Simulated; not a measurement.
# ZrS2: results and run times by method

ZrS2 has 3 atoms, and is taken here as neutral and with spin multiplicity 5, which need not be its ground state. A run at the CCSD(T)/def2-TZVPP level (140 basis functions) needed 11 s, on 4 threads of an Arm Neoverse V2, building on an earlier run. Every run below took under a minute.

Neighbour distances: Zr–S 2.61 Å, S–S 1.99 Å. Single points, computed with an electronic-structure code. Settings: unrestricted; no search from other starts; core potential; started from an earlier run. Hardware for each run: 4 threads of an Arm Neoverse V2.

| Method | Basis | Energy (hartree) | Correlation energy (hartree) | Wall time | Notes |
| --- | --- | --- | --- | --- | --- |
| PBE-D4 | def2-TZVP (114 functions) | −843.08135 | – | 1.6 s |  |
| revPBE-D4 | def2-TZVP (114 functions) | −843.31084 | – | 1.6 s |  |
| r²SCAN-D4 | def2-TZVP (114 functions) | −843.37582 | – | 8.5 s |  |
| BHLYP-D4 | def2-TZVP (114 functions) | −843.31375 | – | 5.0 s |  |
| CAM-B3LYP-D4 | def2-TZVP (114 functions) | −843.37284 | – | 5.5 s |  |
| ωB97X-V | def2-TZVP (114 functions) | −843.22734 | – | 19 s |  |
| PBE-QIDH | def2-TZVP (114 functions) | −842.85715 | – | 3.7 s | 10 frozen orbitals |
| MP2 | def2-TZVP (114 functions) | −842.16006 | −0.54684 | 1.0 s | 10 frozen orbitals |
| RPA@PBE | def2-TZVP (114 functions) | −842.47604 | −0.91618 | 2.0 s | 10 frozen orbitals |
| CCSD(T) | def2-TZVPP (140 functions) | −842.27400 | −0.65804 | 11 s | 10 frozen orbitals |

No ratio to PBE-D4/def2-TZVP is drawn for the higher levels, because of different settings or a start from an earlier run.

The CCSD(T)/def2-TZVPP run was launched with `dft run in.yaml --threads 4 --pin off --events-out ev --progress --plain --max-ram 3916MiB`.

Each time is the wall time of a single run on a shared host, where other jobs can slow it. The times of the program are those of a development build of December 2026. Results belong to these settings; their convergence is not shown here.
